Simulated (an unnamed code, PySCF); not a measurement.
# What r²SCAN cost for C6H7NSe

C6H7NSe (SMILES c1c[se]c(C2CC2)n1) has 15 atoms, and is taken here as neutral and with spin multiplicity 1. An NMR calculation at the PBE0/pcSseg-1 level (195 basis functions) finished in PySCF.

Neighbour distances: C–Se 1.86 to 1.92 Å, C–N 1.28 to 1.35 Å, C–C 1.36 to 1.51 Å, C–H 1.07 to 1.08 Å. Single points, run with the unnamed code. Each run used 4 threads of an Arm Neoverse V1.
- r²SCAN-D4 (def2-SVP, 165 functions; no search from other starts): 3.0 s; energy −2688.44387 hartree
- HF (STO-3G, 60 functions): 0.34 s; energy −2655.74445 hartree

No ratio is drawn from the two times, since the runs differ in settings.

Neighbour distances: C–Se 1.86 to 1.92 Å, C–N 1.28 to 1.35 Å, C–C 1.36 to 1.51 Å, C–H 1.07 to 1.08 Å. NMR calculation, run with PySCF 2.14.0 (with in-house routines). Settings: pcSseg-1 (195 functions); density fitting; PBE0. Result: mean C shielding 99.5 ppm, mean H shielding 28.56 ppm, HOMO–LUMO gap 5.80 eV.

The r²SCAN-D4/def2-SVP run was launched with `dft run input.yaml --threads 4 --pin off --max-ram 7830MiB --events-out events.jsonl --progress --plain --runs-dir runs`.

Each time is the wall time of a single run on a shared host, where other jobs can slow it. The unnamed code was a development build of December 2026, and later builds may differ in speed. Unless noted, its times include a search for a lower state from other starts. Results belong to these settings; their convergence is not shown here.
